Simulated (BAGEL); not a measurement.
The cost of calculations on CH7BNO

CH7BNO (SMILES CO[BH2-]N) has 11 atoms, and is taken here with a charge of −1 and with spin multiplicity 1. A run at the B3LYP/cc-pVDZ level (91 basis functions) needed 8.4 s in BAGEL, on 1 thread of an Arm Neoverse V2. Every run below took under ten seconds.

Neighbour distances include: C–O 1.36 Å, B–O 1.51 Å, B–N 1.55 Å, N–H 1.02 Å. Single points, computed with BAGEL 1.2.2. Settings: cc-pVDZ (91 functions); density fitting with qzvpp-jkfit. Hardware for each run: 1 thread of an Arm Neoverse V2.

Method  Energy (hartree)  HOMO–LUMO gap (eV)  Wall time
HF      −195.96444        13.29               1.1 s
B3LYP   −197.19943        6.26                8.4 s
PBE0    −196.95976        6.85                7.8 s

No ratio to HF is drawn for B3LYP or PBE0, because of a very short run. The highest filled level lies above zero in at least one run, where the extra charge is then held only by the finite basis.

The B3LYP run was launched with:
    BAGEL_NUM_THREADS=1 BAGEL calc.json > calc.out

Each time is the wall time of a single run on a shared host, where other jobs can slow it. The results hold for the settings shown, and need not be converged.
